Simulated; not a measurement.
What PBE and CCSD(T) cost for C6H15NbO3S

C6H15NbO3S has 26 atoms, and is taken here as neutral and with spin multiplicity 1. A run at the CCSD(T)/def2-SVP level (250 basis functions) finished in 23 s, on one NVIDIA H100 GPU and 2 threads of an AMD EPYC 7R13 (Zen 3), building on an earlier run. Every run below took under a minute.

Neighbour distances include: Nb–S 2.19 Å, Nb–O 1.89 Å, C–O 1.42 Å, C–C 1.52 Å. Single points, computed with an electronic-structure code. Settings: no search from other starts; core potential. Each one ran with one NVIDIA H100 GPU and 2 threads of an AMD EPYC 7R13 (Zen 3).

Method     Basis                      Energy (hartree)  Correlation energy (hartree)  HOMO–LUMO gap (eV)  Dipole (D)  Wall time  Notes
PBE-D4     def2-TZVP (446 functions)  −918.24498        –                             3.97                –           7.5 s      density fitting; started from an earlier run
r²SCAN-D4  def2-TZVP (446 functions)  −918.69032        –                             4.31                –           12 s       density fitting; started from an earlier run
HF         def2-TZVP (446 functions)  −914.80793        –                             11.89               –           7.0 s      density fitting; started from an earlier run
B3LYP-D4   def2-TZVP (446 functions)  −919.01726        –                             5.44                1.53        14 s       density fitting; started from an earlier run; also forces
HSE06-D4   def2-SVPD (370 functions)  −917.59089        –                             –                   1.62        13 s       also forces
ωB97X-V    def2-TZVP (446 functions)  −918.67852        –                             10.15               –           10 s       density fitting; started from an earlier run
MP2        def2-TZVP (446 functions)  −917.12670        −2.31864                      –                   –           7.0 s      14 frozen orbitals; started from an earlier run
RPA@PBE    def2-TZVP (446 functions)  −918.28405        −3.63041                      –                   –           13 s       14 frozen orbitals; started from an earlier run
CCSD(T)    def2-SVP (250 functions)   −916.17549        −2.03742                      –                   –           23 s       14 frozen orbitals; started from an earlier run

No ratio to PBE-D4/def2-TZVP is drawn for the higher levels, because of different settings or a start from an earlier run.

The CCSD(T)/def2-SVP run was launched with:
    dft run in.yaml --threads 2 --pin off --events-out ev --progress --plain --max-ram 32768MiB --backend cuda --devices 0, --max-vram 18GiB

Times are wall-clock times, each measured once on a host shared with other jobs, which makes it rough. Other jobs may have used the GPU too. The times of the program are those of a development build of December 2026. Results belong to these settings; their convergence is not shown here.
